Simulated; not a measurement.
What PBE and r²SCAN cost for CuGa5Se8

The system is a crystal of composition CuGa5Se8. A run at the r²SCAN level (14 atoms, 5×5×3 k mesh) took 2.8 min, on 1 thread of an AMD EPYC 7R43 (Zen 3). Every run below took under five minutes.

Cell: 14 atoms, space group P-42m, edges of 5.474, 5.474 and 11.195 Å, angles of 90°, 23.96 Å³ per atom. Single points with forces and stress, run with an electronic-structure code. Settings: no spin polarisation.

Method  Basis        k mesh   Gap (eV)  Pressure (GPa)  Largest force (eV/Å)  Wall time  Hardware                              Notes
PBE     PAW, 420 eV  4×4×2    0.48      2.3             0.275                 38 s       1 thread, Arm Neoverse V2
PBEsol  PAW, 420 eV  12×12×6  0.41      −0.7            0.209                 57 s       8 threads, virtual AMD Turin (Zen 5)
r²SCAN  PAW, 500 eV  5×5×3    0.81      −0.1            0.024                 2.8 min    1 thread, AMD EPYC 7R43 (Zen 3)       also populations and field gradients

No ratio to PBE is drawn for r²SCAN, since the runs differ in hardware and settings.

The r²SCAN run was launched with:
    dft run input.yaml --threads 1 --pin off --max-ram 2560MiB --backend cpu --events-out ev --progress --plain --runs-dir out

Times are wall-clock times, each measured once on a host shared with other jobs, which makes it rough. The program was a development build of December 2026, and later builds may differ in speed. Gaps are read on the k mesh, which can miss the band edges. The results hold for the settings shown, and need not be converged.
